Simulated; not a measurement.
# How long does CCSD(T) take for CH2AlBrTe?

CH2AlBrTe (SMILES [Br][AlH-]1[CH]=[Te+]1) has 6 atoms, and is taken here as neutral and with spin multiplicity 1. A run at the CCSD(T)/def2-SVP level (100 basis functions) finished in 30 s, on 1 thread of an Arm Neoverse V1. Every run below took under a minute.

Neighbour distances include: Al–Te 2.92 Å, C–Te 2.03 Å, Al–Br 2.29 Å, Al–C 1.95 Å. Single points, run with an electronic-structure code. Settings: core potential. Each run used 1 thread of an Arm Neoverse V1.
- PBE0 (def2-TZVPD, 214 functions; also forces): 24 s; energy −3123.51683 hartree, HOMO–LUMO gap 3.10 eV, dipole 2.63 D
- MP2 (def2-TZVPP, 199 functions; 19 frozen orbitals): 19 s; energy −3121.39243 hartree, correlation energy −0.97538 hartree
- CCSD(T) (def2-SVP, 100 functions; 19 frozen orbitals): 30 s; energy −3120.55133 hartree, correlation energy −0.59172 hartree

No ratio to PBE0/def2-TZVPD is drawn for MP2/def2-TZVPP or CCSD(T)/def2-SVP, since the runs differ in settings.

Another geometry was used too. Neighbour distances include: Al–Te 3.11 Å, C–Te 2.00 Å, Al–Br 2.25 Å, Al–C 1.95 Å. Single point, run with an electronic-structure code. Settings: def2-SVP (100 functions); no search from other starts; core potential. r²SCAN-D4 took 4.8 s on 1 thread of an Arm Neoverse V1. Result: energy −3123.55570 hartree.

The CCSD(T)/def2-SVP run was launched with `dft run input.yaml --threads 1 --pin off --max-ram 2610MiB --events-out events.jsonl --progress --plain --runs-dir runs`.

Times are wall-clock times, each measured once on a host shared with other jobs, which makes it rough. The times of the program are those of a development build of December 2026. Unless noted, its times include a search for a lower state from other starts. The results hold for the settings shown, and need not be converged.
